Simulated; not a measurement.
# How long does r²SCAN take for C6H8Ge?

C6H8Ge (SMILES C#C[CH2][GeH2][C]#CC) has 15 atoms, and is taken here as neutral and with spin multiplicity 1. A run at the r²SCAN-D4/def2-SVP level (156 basis functions) finished in 1.6 s, on 4 threads of an Arm Neoverse V2. Every run below took under ten seconds.

Neighbour distances: Ge–C 1.89 to 1.99 Å, C–C 1.20 to 1.45 Å, Ge–H 1.50 to 1.51 Å, C–H 1.05 to 1.09 Å. Single points, computed with an electronic-structure code. Hardware for each run: 4 threads of an Arm Neoverse V2.

| Method | Basis | Energy (hartree) | Wall time | Notes |
| --- | --- | --- | --- | --- |
| r²SCAN-D4 | def2-SVP (156 functions) | −2309.73852 | 1.6 s | no search from other starts |
| HF | STO-3G (56 functions) | −2280.72498 | 0.24 s |  |

No ratio is drawn from the two times, since the runs differ in settings.

The r²SCAN-D4/def2-SVP run was launched with `dft run input.yaml --threads 4 --pin off --max-ram 7830MiB --events-out events.jsonl --progress --plain --runs-dir runs`.

Times are wall-clock times, each measured once on a host shared with other jobs, which makes it rough. The program was a development build of December 2026, and later builds may differ in speed. Unless noted, its times include a search for a lower state from other starts. Results belong to these settings; their convergence is not shown here.
